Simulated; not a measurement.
# How long does HSE06 take for Ge5Si19O48?

The system is a periodic cell of composition Ge5Si19O48. A run at the HSE06 level (72 atoms, 1×1×1 k mesh) needed 14 s, on one NVIDIA GB300 GPU and 8 threads of an Arm Neoverse V2.

Cell: 72 atoms, space group P1, edges of 8.490, 8.486 and 8.166 Å, angles of 90°, 8.17 Å³ per atom. Single points with forces, populations and analysis of states, computed with an electronic-structure code. Settings: a 1×1×1 k mesh; no spin polarisation. Each run used one NVIDIA GB300 GPU and 8 threads of an Arm Neoverse V2.

| Method | Basis | Gap (eV) | Largest force (eV/Å) | Wall time |
| --- | --- | --- | --- | --- |
| r²SCAN | PAW, 500 eV | 4.88 | 0.164 | 4.0 s |
| HSE06 | PAW, 420 eV | 6.13 | 0.228 | 14 s |

No ratio is drawn from the two times, since the runs differ in settings.

The HSE06 run was launched with `dft run in.yaml --threads 8 --pin off --max-ram 76000MiB --runs-dir r --events-out ev --progress --plain --backend cuda --devices 0,`.

Each time is the wall time of a single run on a host shared with other jobs, which makes it rough. Other jobs may have used the GPU too. The times of the program are those of a development build of December 2026. Gaps are read on the k mesh, which can miss the band edges. The 1×1×1 mesh is coarse, and a denser one would cost more. Results belong to these settings; their convergence is not shown here.
